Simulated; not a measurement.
# The cost of calculations on CuGa16N16

The system is a supercell of composition CuGa16N16. A run at the HSE06 level (33 atoms, 1×1×1 shifted k mesh) needed 41 s, on one NVIDIA H100 GPU and 2 threads of an AMD EPYC 7R13 (Zen 3). Every run below took under a minute.

Cell: 33 atoms, edges of 6.437, 6.437 and 10.487 Å, angles of 90°, 90° and 120°, 11.40 Å³ per atom. Single points with forces, run with an electronic-structure code. Settings: spin-polarised; total moment held. Each one ran with one NVIDIA H100 GPU and 2 threads of an AMD EPYC 7R13 (Zen 3).

| Method | Basis | k mesh | Gap (eV) | Largest force (eV/Å) | Net moment (μB) | Wall time |
| --- | --- | --- | --- | --- | --- | --- |
| LDA | PAW (an earlier set), 420 eV | 1×1×1 shifted | 0.21 | 0.170 | 1.00 | 15 s |
| PBE | PAW (an earlier set), 420 eV | 2×2×2 shifted | none | 0.300 | 1.00 | 13 s |
| r²SCAN | PAW (an earlier set), 500 eV | 1×1×1 shifted | 0.60 | 0.232 | 1.00 | 18 s |
| HSE06 | PAW (an earlier set), 420 eV | 1×1×1 shifted | 1.18 | 0.193 | 1.00 | 41 s |

No ratio to PBE is drawn for r²SCAN or HSE06, since the runs differ in settings. The gap is 0.97 eV wider with HSE06 than with LDA. At one k point in this cell, the results of HSE06 may be off.

Each time is the wall time of a single run on a shared host, where other jobs can slow it. Other jobs may have used the GPU too. The program was a development build of December 2026, and later builds may differ in speed. With spin, its times can include a search for a lower state. Gaps lie between the cell's highest filled and lowest empty level on the k mesh. The 1×1×1 and 2×2×2 meshes are coarse, and a denser one would cost more. The results hold for the settings shown, and need not be converged.
